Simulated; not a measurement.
# C128P: results and run times by method

The system is a supercell of composition C128P with a charge of +1 per cell. A run at the HSE06 level (129 atoms, 1×1×1 shifted k mesh) finished in 17 s, on one NVIDIA H100 GPU and 4 threads of an AMD EPYC 7R13 (Zen 3), building on an earlier run. Every run below took under a minute.

Cell: 129 atoms, edges of 10.102 Å, angles of 60°, 5.65 Å³ per atom. Single points with forces, computed with an electronic-structure code. Settings: no spin polarisation. Each one ran with one NVIDIA H100 GPU and 4 threads of an AMD EPYC 7R13 (Zen 3).

| Method | Basis | k mesh | Gap (eV) | Largest force (eV/Å) | Wall time | Notes |
| --- | --- | --- | --- | --- | --- | --- |
| PBE | PAW (an earlier set), 420 eV | 2×2×2 shifted | 0.51 | 0.301 | 12 s | started from an earlier run; also populations and analysis of states |
| r²SCAN | PAW (an earlier set), 500 eV | 2×2×2 shifted | 0.59 | 0.897 | 8.7 s |  |
| HSE06 | PAW (an earlier set), 420 eV | 1×1×1 shifted | 1.49 | 0.959 | 17 s | started from an earlier run; also populations and analysis of states |

No ratio to PBE is drawn for r²SCAN or HSE06, since the runs differ in settings.

Each time is the wall time of a single run on a host shared with other jobs, which makes it rough. Other jobs may have used the GPU too. The times of the program are those of a development build of December 2026. Gaps lie between the cell's highest filled and lowest empty level on the k mesh. The 1×1×1 mesh is coarse, and a denser one would cost more. Results belong to these settings; their convergence is not shown here.
